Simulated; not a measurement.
# What PBE and HSE06 cost for In32CHO47

The system is a supercell of composition In32CHO47 with a charge of +1 per cell. A run at the HSE06 level (81 atoms, 1×1×1 k mesh) took 2.0 min, on 8 threads of an Intel Xeon Platinum 8488C (Sapphire Rapids), building on an earlier run. Every run below took under five minutes.

Cell: 81 atoms, edges of 10.289 Å, angles of 90°, 13.45 Å³ per atom. Single points with forces, computed with an electronic-structure code. Settings: no spin polarisation. Each run used 8 threads of an Intel Xeon Platinum 8488C (Sapphire Rapids).
- PBE (plane waves to 420 eV with PAW (an earlier set); 2×2×2 shifted mesh; started from an earlier run; also populations and analysis of states): 57 s; gap 0.19 eV, largest force 1.274 eV/Å
- r²SCAN (plane waves to 500 eV with PAW (an earlier set); 1×1×1 mesh): 11 s; gap 0.53 eV, largest force 0.362 eV/Å
- HSE06 (plane waves to 420 eV with PAW (an earlier set); 1×1×1 mesh; started from an earlier run; also populations and analysis of states): 2.0 min; gap 0.89 eV, largest force 1.093 eV/Å

No ratio to PBE is drawn for r²SCAN or HSE06, since the runs differ in settings. At one k point in this cell, the results of HSE06 may be off.

The HSE06 run was launched with `dft run input.yaml --threads 8 --pin off --max-ram 19783MiB --backend cpu --events-out ev --progress --plain --runs-dir out`.

Each time is the wall time of a single run on a host shared with other jobs, which makes it rough. The times of the program are those of a development build of December 2026. Gaps lie between the cell's highest filled and lowest empty level on the k mesh. The results hold for the settings shown, and need not be converged.
